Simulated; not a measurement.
# What PBE and HSE06 cost for Si26C26S

The system is a supercell of composition Si26C26S with a charge of −2 per cell. A run at the HSE06 level (53 atoms, 1×1×1 shifted k mesh) needed 18 s, on one NVIDIA H100 GPU and 2 threads of an AMD EPYC 7R13 (Zen 3), building on an earlier run. Every run below took under a minute.

Cell: 53 atoms, edges of 9.291 Å, angles of 60°, 10.70 Å³ per atom. Single points with forces, run with an electronic-structure code. Settings: no spin polarisation. Each run used one NVIDIA H100 GPU and 2 threads of an AMD EPYC 7R13 (Zen 3).
- PBE (plane waves to 420 eV with PAW (an earlier set); 2×2×2 shifted mesh; started from an earlier run; also populations and analysis of states): 6.5 s; gap 0.24 eV, largest force 0.027 eV/Å
- r²SCAN (plane waves to 500 eV with PAW (an earlier set); 2×2×2 shifted mesh): 12 s; gap 0.51 eV, largest force 0.462 eV/Å
- HSE06 (plane waves to 420 eV with PAW (an earlier set); 1×1×1 shifted mesh; started from an earlier run; also populations and analysis of states): 18 s; largest force 0.886 eV/Å

No ratio to PBE is drawn for r²SCAN or HSE06, since the runs differ in settings. At one k point in this cell, the results of HSE06 may be off.

Each time is the wall time of a single run on a host shared with other jobs, which makes it rough. Other jobs may have used the GPU too. The program was a development build of December 2026, and later builds may differ in speed. Gaps lie between the cell's highest filled and lowest empty level on the k mesh. The 1×1×1 mesh is coarse, and a denser one would cost more. The results hold for the settings shown, and need not be converged.
